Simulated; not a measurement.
# Timings for AsHF2: PBE, CCSDT(Q) and more

AsHF2 has 4 atoms, and is taken here as neutral and with spin multiplicity 5, which need not be its ground state. A run at the CCSDT(Q)/cc-pVDZ level (60 basis functions) took 73 s, on one NVIDIA H100 GPU and 2 threads of an AMD EPYC 7R13 (Zen 3). Every run below took under five minutes.

Neighbour distances: As–F 1.79 Å, As–H 1.51 Å. Single points, computed with an electronic-structure code. Settings: cc-pVDZ (60 functions); unrestricted.

| Method | Energy (hartree) | Correlation energy (hartree) | Wall time | Hardware | Notes |
| --- | --- | --- | --- | --- | --- |
| PBE | −2435.23108 | – | 8.0 s | 1 thread, AMD EPYC 7R13 (Zen 3) |  |
| r²SCAN | −2435.66215 | – | 26 s | 1 thread, AMD EPYC 7R13 (Zen 3) |  |
| HF | −2433.25135 | – | 4.9 s | 1 thread, AMD EPYC 7R13 (Zen 3) |  |
| HSE06 | −2435.27554 | – | 3.3 s | 1 thread, AMD EPYC 7R13 (Zen 3) |  |
| PBE0 | −2435.28033 | – | 5.5 s | 1 thread, AMD EPYC 7R13 (Zen 3) |  |
| ωB97M-V | −2435.54649 | – | 18 s | 1 thread, AMD EPYC 7R13 (Zen 3) |  |
| B2PLYP | −2435.16619 | – | 8.0 s | 1 thread, AMD EPYC 7R13 (Zen 3) | 16 frozen orbitals |
| RPA@PBE | −2433.93107 | −0.75123 | 12 s | 1 thread, AMD EPYC 7R13 (Zen 3) | 16 frozen orbitals |
| CCSD(T) | −2433.73256 | −0.48120 | 27 s | 1 thread, AMD EPYC 7R13 (Zen 3) | 16 frozen orbitals |
| CCSDT(Q) | −2433.73635 | −0.48498 | 73 s | 1 × NVIDIA H100 + 2 threads, AMD EPYC 7R13 (Zen 3) | 16 frozen orbitals |

No ratio to PBE is drawn for the higher levels, because of different hardware or searches for a lower state.

The CCSDT(Q) run was launched with `dft run in.yaml --threads 2 --pin off --events-out ev --progress --plain --max-ram 24576MiB --backend cuda --devices 0, --max-vram 18GiB`.

Times are wall-clock times, each measured once on a shared host, where other jobs can slow it. Other jobs may have used the GPU too. The program was a development build of December 2026, and later builds may differ in speed. Unless noted, its times include a search for a lower state from other starts. The results hold for the settings shown, and need not be converged.
